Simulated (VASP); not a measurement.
# What PBE and r²SCAN cost for CaO2I

The system is a crystal of composition CaO2I. A run at the r²SCAN level (4 atoms, 9×9×5 k mesh) needed 13 min in VASP, with 1 MPI rank on an AMD EPYC (Zen 5).

Cell: 4 atoms, space group C2/m, edges of 3.774, 3.774 and 6.462 Å, angles of 88.9°, 88.9° and 60.4°, 20.00 Å³ per atom. Single points with forces and stress, run with VASP 6.6.1. Settings: no spin polarisation.

| Method | Basis | k mesh | Gap (eV) | Pressure (GPa) | Largest force (eV/Å) | Wall time | Hardware | Notes |
| --- | --- | --- | --- | --- | --- | --- | --- | --- |
| PBE | PAW (Ca_sv, I, O), 600 eV | 8×8×4 | none | −8.1 | 0.718 | 2.7 min | 1 MPI rank, Intel Xeon |  |
| r²SCAN | PAW (Ca_sv, I, O), 660 eV | 9×9×5 | none | −10.2 | 0.796 | 13 min | 1 MPI rank, AMD EPYC (Zen 5) | also fields on a grid |

No cost ratio is given, since the runs differ in hardware and settings. The forces show that the atoms are well away from equilibrium. The time of r²SCAN includes a first step with PBE, which took 3.1 min.

Each step of the r²SCAN run was launched with `mpirun -np 1 vasp_std > vasp.out`.

Each time is the wall time of a single run on a shared host, where other jobs can slow it. The results hold for the settings shown, and need not be converged.
